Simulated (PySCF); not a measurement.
# C9H8: results and run times by method

C9H8 (SMILES CC#CC12C3C4C3C1C42) has 17 atoms, and is taken here as neutral and with spin multiplicity 1. An NMR calculation at the PBE0/pcSseg-1 level (193 basis functions) needed 28 s in PySCF, on 1 thread of an Arm Neoverse V1. Every run below took under a minute.

Neighbour distances: C–C 1.20 to 1.55 Å, C–H 1.07 to 1.09 Å. NMR calculations, computed with PySCF 2.14.0 (with in-house routines). Settings: density fitting. Hardware for each run: 1 thread of an Arm Neoverse V1.
- B97-D (6-31++G**, 210 functions): 48 s; mean C shielding 154.5 ppm, mean H shielding 29.73 ppm, HOMO–LUMO gap 4.57 eV
- PBE0 (pcSseg-1, 193 functions; also field gradients): 28 s; mean C shielding 145.9 ppm, mean H shielding 29.52 ppm, HOMO–LUMO gap 7.09 eV

No cost ratio is given, since the runs differ in settings.

Each time is the wall time of a single run on a host shared with other jobs, which makes it rough. Results belong to these settings; their convergence is not shown here.
